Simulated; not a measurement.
C3H4BrGeNO: results and run times by method

C3H4BrGeNO (SMILES [GeH3][c]1cnc(Br)o1) has 11 atoms, and is taken here as neutral and with spin multiplicity 1. A run at the CCSD(T)/def2-SVP level (154 basis functions) finished in 81 s, on 2 threads of an Intel Xeon at 2.7 GHz.

Neighbour distances include: C–Br 1.86 Å, Ge–C 1.95 Å, C–O 1.36 to 1.39 Å, C–N 1.30 to 1.39 Å. Single points, run with an electronic-structure code. Hardware for each run: 2 threads of an Intel Xeon at 2.7 GHz.

Method   Basis                       Energy (hartree)  Correlation energy (hartree)  Wall time  Notes
MP2      def2-TZVPP (307 functions)  −4894.50918       −1.43376                      21 s       23 frozen orbitals
CCSD(T)  def2-SVP (154 functions)    −4893.47037       −1.25944                      81 s       23 frozen orbitals

No ratio is drawn from the two times, since the runs differ in settings.

Another geometry was used too. Neighbour distances include: C–Br 1.85 Å, Ge–C 1.93 Å, C–O 1.33 to 1.36 Å, C–N 1.29 to 1.36 Å. Single point, run with an electronic-structure code. Settings: def2-SVP (154 functions); no search from other starts. r²SCAN-D4 took 3.6 s on 2 threads of an Intel Xeon at 2.7 GHz. Result: energy −4896.92348 hartree, HOMO–LUMO gap 4.88 eV.

The CCSD(T)/def2-SVP run was launched with:
    dft run input.yaml --threads 2 --pin off --max-ram 5220MiB --events-out events.jsonl --progress --plain --runs-dir runs

Times are wall-clock times, each measured once on a shared host, where other jobs can slow it. The program was a development build of December 2026, and later builds may differ in speed. Unless noted, its times include a search for a lower state from other starts. Results belong to these settings; their convergence is not shown here.
